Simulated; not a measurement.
CH2GaOS: results and run times by method

CH2GaOS has 6 atoms, and is taken here with a charge of +1 and with spin multiplicity 1. A run at the r²SCAN-D4/def2-SVP level (88 basis functions) finished in 0.89 s, on 2 threads of an Intel Xeon Platinum 8488C (Sapphire Rapids). Every run below took under ten seconds.

Neighbour distances: C–S 1.62 Å, C–O 1.35 Å, O–H 0.97 Å, C–H 1.09 Å. No bond of normal length joins CH2OS and Ga, which come within 2.56 Å. Single points, run with an electronic-structure code. Each one ran with 2 threads of an Intel Xeon Platinum 8488C (Sapphire Rapids).

Method     Basis                    Energy (hartree)  HOMO–LUMO gap (eV)  Wall time  Notes
r²SCAN-D4  def2-SVP (88 functions)  −2436.78364       3.35                0.89 s     no search from other starts
HF         STO-3G (39 functions)    −2406.23386       –                   0.52 s

No ratio is drawn from the two times, since the runs differ in settings.

The r²SCAN-D4/def2-SVP run was launched with:
    dft run input.yaml --threads 2 --pin off --max-ram 4350MiB --events-out events.jsonl --progress --plain --runs-dir runs

Times are wall-clock times, each measured once on a host shared with other jobs, which makes it rough. The program was a development build of December 2026, and later builds may differ in speed. Unless noted, its times include a search for a lower state from other starts. The results hold for the settings shown, and need not be converged.
